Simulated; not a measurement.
How long does CCSD(T) take for C5H6O2?

C5H6O2 (SMILES O=CC1CC1C=O) has 13 atoms, and is taken here as neutral and with spin multiplicity 1. A run at the CCSD(T)/def2-SVP level (128 basis functions) needed 43 s, on 2 threads of an Arm Neoverse V1.

Neighbour distances: C–O 1.20 Å, C–C 1.49 to 1.54 Å, C–H 1.09 to 1.12 Å. Single points, run with an electronic-structure code. Each one ran with 2 threads of an Arm Neoverse V1.

Method   Basis                       Energy (hartree)  Correlation energy (hartree)  Wall time  Notes
MP2      def2-TZVPP (301 functions)  −343.90444        −1.26057                      14 s       7 frozen orbitals
CCSD(T)  def2-SVP (128 functions)    −343.35419        −1.10431                      43 s       7 frozen orbitals

No cost ratio is given, since the runs differ in settings.

Another geometry was used too. Neighbour distances: C–O 1.20 Å, C–C 1.48 to 1.53 Å, C–H 1.08 to 1.11 Å. Single point, run with an electronic-structure code. Settings: def2-SVP (128 functions); no search from other starts. r²SCAN-D4 took 3.6 s on 2 threads of an Arm Neoverse V1. Result: energy −344.09216 hartree, HOMO–LUMO gap 3.61 eV.

The CCSD(T)/def2-SVP run was launched with:
    dft run input.yaml --threads 2 --pin off --max-ram 5220MiB --events-out events.jsonl --progress --plain --runs-dir runs

Each time is the wall time of a single run on a host shared with other jobs, which makes it rough. The program was a development build of December 2026, and later builds may differ in speed. Unless noted, its times include a search for a lower state from other starts. Results belong to these settings; their convergence is not shown here.
